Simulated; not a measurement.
# How long does HSE06 take for Si7O16?

The system is a supercell of composition Si7O16 with a charge of −2 per cell. A run at the HSE06 level (23 atoms, 1×1×1 shifted k mesh) finished in 53 s, on 8 threads of an Intel Xeon Platinum 8259CL (Cascade Lake), building on an earlier run.

Cell: 23 atoms, edges of 8.726, 8.726 and 7.186 Å, angles of 65.7°, 65.7° and 48.6°, 15.93 Å³ per atom. Single points with forces, run with an electronic-structure code. Settings: a 1×1×1 shifted k mesh; spin-polarised; total moment held. Each run used 8 threads of an Intel Xeon Platinum 8259CL (Cascade Lake).

| Method | Basis | Gap (eV) | Largest force (eV/Å) | Net moment (μB) | Wall time | Notes |
| --- | --- | --- | --- | --- | --- | --- |
| LDA | PAW (an earlier set), 420 eV | 0.09 | 0.631 | 2.00 | 3.7 s |  |
| PBE | PAW (an earlier set), 550 eV | 0.18 | 0.025 | 2.00 | 5.8 s |  |
| r²SCAN | PAW (an earlier set), 500 eV | 0.27 | 0.466 | 2.00 | 8.0 s |  |
| HSE06 | PAW (an earlier set), 420 eV | 0.83 | 0.566 | 2.00 | 53 s | started from an earlier run; also populations, field gradients and analysis of states |

No ratio to PBE is drawn for r²SCAN or HSE06, since the runs differ in settings. The gap is 0.74 eV wider with HSE06 than with LDA. At one k point in this cell, the results of HSE06 may be off.

The HSE06 run was launched with `dft run input.yaml --threads 8 --pin off --max-ram 18841MiB --backend cpu --events-out ev --progress --plain --runs-dir out`.

Each time is the wall time of a single run on a host shared with other jobs, which makes it rough. The program was a development build of December 2026, and later builds may differ in speed. With spin, its times can include a search for a lower state. Gaps lie between the cell's highest filled and lowest empty level on the k mesh. The 1×1×1 mesh is coarse, and a denser one would cost more. The results hold for the settings shown, and need not be converged.
